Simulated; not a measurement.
# C2H3S2: results and run times by method

C2H3S2 has 7 atoms, and is taken here with a charge of +1 and with spin multiplicity 1. A run at the CCSD(T)/def2-TZVPP level (188 basis functions) needed 51 s, on 2 threads of an Arm Neoverse V2. Every run below took under a minute.

Neighbour distances: S–S 1.87 Å, C–C 1.21 Å, S–H 1.37 Å, C–H 1.07 Å. No bond of normal length joins HS2 and C2H2, which come within 2.48 Å. Single points, computed with an electronic-structure code. Settings: def2-TZVPP (188 functions). Each one ran with 2 threads of an Arm Neoverse V2.
- PBE-D4: 2.3 s; energy −873.60594 hartree
- r²SCAN-D4: 5.5 s; energy −873.93420 hartree
- B3LYP-D4: 3.3 s; energy −874.08124 hartree
- PBE0-D4: 3.0 s; energy −873.65835 hartree, HOMO–LUMO gap 3.22 eV
- ωB97M-V: 10 s; energy −873.95072 hartree
- CCSD(T) (12 frozen orbitals): 51 s; energy −872.91258 hartree, correlation energy −0.73677 hartree

With matching settings and hardware, r²SCAN-D4 took about 2.4 times as long as PBE-D4, ωB97M-V about 4.4 times and CCSD(T) about 22 times.

The CCSD(T) run was launched with `dft run in.yaml --threads 2 --pin off --events-out ev --progress --plain --max-ram 4352MiB`.

Times are wall-clock times, each measured once on a shared host, where other jobs can slow it. The times of the program are those of a development build of December 2026. Unless noted, its times include a search for a lower state from other starts. The results hold for the settings shown, and need not be converged.
